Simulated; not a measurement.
The cost of calculations on CH6Si3

CH6Si3 (SMILES [SiH2]=C=[SiH][SiH3]) has 10 atoms, and is taken here as neutral and with spin multiplicity 1. A run at the r²SCAN-D4/def2-SVP level (98 basis functions) took 5.4 s, on 2 threads of an Intel Xeon at 2.5 GHz (Skylake/Cascade Lake). Every run below took under ten seconds.

Neighbour distances: Si–Si 2.31 Å, Si–C 1.76 to 1.77 Å, Si–H 1.47 to 1.48 Å. Single points, run with an electronic-structure code. Hardware for each run: 2 threads of an Intel Xeon at 2.5 GHz (Skylake/Cascade Lake).

Method     Basis                    Energy (hartree)  Wall time  Notes
r²SCAN-D4  def2-SVP (98 functions)  −909.62664        5.4 s      no search from other starts
HF         STO-3G (38 functions)    −897.44171        1.6 s

No ratio is drawn from the two times, since the runs differ in settings.

The r²SCAN-D4/def2-SVP run was launched with:
    dft run input.yaml --threads 2 --pin off --max-ram 4350MiB --events-out events.jsonl --progress --plain --runs-dir runs

Each time is the wall time of a single run on a host shared with other jobs, which makes it rough. The times of the program are those of a development build of December 2026. Unless noted, its times include a search for a lower state from other starts. Results belong to these settings; their convergence is not shown here.
